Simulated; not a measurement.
How long does CCSD(T) take for C4H6BCl?

C4H6BCl (SMILES ClB1C=CCC1) has 12 atoms, and is taken here as neutral and with spin multiplicity 1. A run at the CCSD(T)/def2-SVP level (118 basis functions) needed 16 s, on 2 threads of an Arm Neoverse V1.

Neighbour distances: B–Cl 1.77 Å, C–C 1.36 to 1.55 Å, B–C 1.54 to 1.58 Å, C–H 1.09 to 1.11 Å. Single points, run with an electronic-structure code. Each one ran with 2 threads of an Arm Neoverse V1.

Method   Basis                       Energy (hartree)  Correlation energy (hartree)  Wall time  Notes
MP2      def2-TZVPP (281 functions)  −640.20146        −0.93321                      9.0 s      10 frozen orbitals
CCSD(T)  def2-SVP (118 functions)    −639.75171        −0.83265                      16 s       10 frozen orbitals

No cost ratio is given, since the runs differ in settings.

Another geometry was used too. Neighbour distances: B–Cl 1.70 Å, C–C 1.34 to 1.54 Å, B–C 1.54 to 1.59 Å, C–H 1.08 to 1.09 Å. Single point, run with an electronic-structure code. Settings: def2-SVP (118 functions); no search from other starts. r²SCAN-D4 took 2.1 s on 2 threads of an Arm Neoverse V1. Result: energy −640.70705 hartree.

The CCSD(T)/def2-SVP run was launched with:
    dft run input.yaml --threads 2 --pin off --max-ram 4350MiB --events-out events.jsonl --progress --plain --runs-dir runs

Times are wall-clock times, each measured once on a shared host, where other jobs can slow it. The times of the program are those of a development build of December 2026. Unless noted, its times include a search for a lower state from other starts. Results belong to these settings; their convergence is not shown here.
